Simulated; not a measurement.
# What HF and r²SCAN cost for C2H4AlF3O

C2H4AlF3O (SMILES CC(F)(F)[O][AlH][F]) has 11 atoms, and is taken here as neutral and with spin multiplicity 1. A run at the r²SCAN-D4/def2-SVP level (122 basis functions) needed 2.3 s, on 2 threads of an Arm Neoverse V2. Every run below took under ten seconds.

Neighbour distances include: Al–F 1.64 Å, Al–O 1.66 Å, C–F 1.37 Å, C–O 1.34 Å. Single points, run with an electronic-structure code. Each run used 2 threads of an Arm Neoverse V2.
- r²SCAN-D4 (def2-SVP, 122 functions; no search from other starts): 2.3 s; energy −695.28395 hartree, HOMO–LUMO gap 7.14 eV
- HF (STO-3G, 43 functions): 0.20 s; energy −684.21073 hartree

No ratio is drawn from the two times, since the runs differ in settings.

The r²SCAN-D4/def2-SVP run was launched with `dft run input.yaml --threads 2 --pin off --max-ram 5220MiB --events-out events.jsonl --progress --plain --runs-dir runs`.

Each time is the wall time of a single run on a shared host, where other jobs can slow it. The program was a development build of December 2026, and later builds may differ in speed. Unless noted, its times include a search for a lower state from other starts. The results hold for the settings shown, and need not be converged.
